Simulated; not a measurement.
# How long does r²SCAN take for CBrGe?

CBrGe (SMILES [C-]#[Ge][Br]) has 3 atoms, and is taken here with a charge of −1 and with spin multiplicity 1. A run at the r²SCAN-D4/def2-SVPD level (99 basis functions) took 5.5 s, on 2 threads of an Intel Xeon at 2.5 GHz (Skylake/Cascade Lake). Every run below took under ten seconds.

Neighbour distances: Ge–Br 2.62 Å, Ge–C 1.85 Å. Single points, run with an electronic-structure code. Each one ran with 2 threads of an Intel Xeon at 2.5 GHz (Skylake/Cascade Lake).

| Method | Basis | Energy (hartree) | Wall time | Notes |
| --- | --- | --- | --- | --- |
| r²SCAN-D4 | def2-SVPD (99 functions) | −4688.55920 | 5.5 s | no search from other starts |
| HF | STO-3G (41 functions) | −4633.52029 | 3.9 s |  |

No cost ratio is given, since the runs differ in settings. A busy host probably lengthened the run of HF/STO-3G.

The r²SCAN-D4/def2-SVPD run was launched with `dft run input.yaml --threads 2 --pin off --max-ram 4350MiB --events-out events.jsonl --progress --plain --runs-dir runs`.

Each time is the wall time of a single run on a shared host, where other jobs can slow it. The times of the program are those of a development build of December 2026. Unless noted, its times include a search for a lower state from other starts. The results hold for the settings shown, and need not be converged.
